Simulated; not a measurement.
# Timings for C5H7PSSi: HF and r²SCAN

C5H7PSSi (SMILES [SiH3]c1ccpcc1S) has 15 atoms, and is taken here as neutral and with spin multiplicity 1. A run at the r²SCAN-D4/def2-SVP level (159 basis functions) finished in 9.3 s, on 2 threads of an Intel Xeon at 2.5 GHz (Skylake/Cascade Lake). Every run below took under ten seconds.

Neighbour distances include: C–S 1.78 Å, C–P 1.73 Å, Si–C 1.89 Å, C–C 1.38 to 1.40 Å. Single points, run with an electronic-structure code. Each one ran with 2 threads of an Intel Xeon at 2.5 GHz (Skylake/Cascade Lake).

| Method | Basis | Energy (hartree) | HOMO–LUMO gap (eV) | Wall time | Notes |
| --- | --- | --- | --- | --- | --- |
| r²SCAN-D4 | def2-SVP (159 functions) | −1223.10842 | 3.47 | 9.3 s | no search from other starts |
| HF | STO-3G (59 functions) | −1206.76803 | – | 1.5 s |  |

No ratio is drawn from the two times, since the runs differ in settings.

The r²SCAN-D4/def2-SVP run was launched with `dft run input.yaml --threads 2 --pin off --max-ram 5220MiB --events-out events.jsonl --progress --plain --runs-dir runs`.

Times are wall-clock times, each measured once on a shared host, where other jobs can slow it. The times of the program are those of a development build of December 2026. Unless noted, its times include a search for a lower state from other starts. Results belong to these settings; their convergence is not shown here.
